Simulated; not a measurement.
# How long does CCSD(T) take for SnN2H4Cl2?

SnN2H4Cl2 (SMILES [NH2][Sn]([NH2])([Cl])[Cl]) has 9 atoms, and is taken here as neutral and with spin multiplicity 1. A run at the CCSD(T)/def2-TZVPP level (252 basis functions) took 8.1 min, on 4 threads of an AMD EPYC. Every run below took under ten minutes.

Neighbour distances: Sn–Cl 2.32 Å, Sn–N 2.00 Å, N–H 1.01 Å. Single points, run with an electronic-structure code. Settings: core potential. Hardware for each run: 4 threads of an AMD EPYC.

| Method | Basis | Energy (hartree) | Correlation energy (hartree) | HOMO–LUMO gap (eV) | Dipole (D) | Wall time | Notes |
| --- | --- | --- | --- | --- | --- | --- | --- |
| LDA | def2-TZVPP (252 functions) | −1242.58944 | – | 4.04 | – | 7.5 s |  |
| revPBE-D4 | def2-TZVPP (252 functions) | −1246.67172 | – | 4.20 | – | 7.0 s |  |
| B97M-V | def2-TZVPP (252 functions) | −1246.55731 | – | 4.85 | – | 26 s |  |
| r²SCAN-D4 | def2-TZVPP (252 functions) | −1246.77516 | – | 4.72 | 1.88 | 17 s | also forces |
| CAM-B3LYP-D4 | def2-TZVPP (252 functions) | −1246.78152 | – | 8.94 | – | 19 s |  |
| HSE06-D4 | def2-TZVPP (252 functions) | −1246.37188 | – | 5.76 | – | 16 s |  |
| PBE0-D4 | def2-TZVPP (252 functions) | −1246.39475 | – | 6.54 | – | 14 s |  |
| PBE-QIDH | def2-TZVPP (252 functions) | −1246.01346 | – | – | – | 18 s | 16 frozen orbitals |
| MP2 | def2-QZVPP (456 functions) | −1245.22417 | −1.41262 | – | – | 54 s | 16 frozen orbitals |
| RPA@PBE | def2-TZVPP (252 functions) | −1245.44683 | −1.73820 | – | – | 19 s | 16 frozen orbitals |
| CCSD(T) | def2-TZVPP (252 functions) | −1244.98473 | −1.20718 | – | – | 8.1 min | 16 frozen orbitals |

On like hardware and at like settings, PBE-QIDH/def2-TZVPP took about 2.5 times as long as revPBE-D4/def2-TZVPP, RPA@PBE/def2-TZVPP about 2.6 times and CCSD(T)/def2-TZVPP about 70 times. No ratio to revPBE-D4/def2-TZVPP is drawn for some of the others, because of different settings or possibly different loads on the hosts.

The CCSD(T)/def2-TZVPP run was launched with `dft run in.yaml --threads 4 --pin off --events-out ev --progress --plain --max-ram 10444MiB`.

Times are wall-clock times, each measured once on a shared host, where other jobs can slow it. The times of the program are those of a development build of December 2026. Unless noted, its times include a search for a lower state from other starts. Results belong to these settings; their convergence is not shown here.
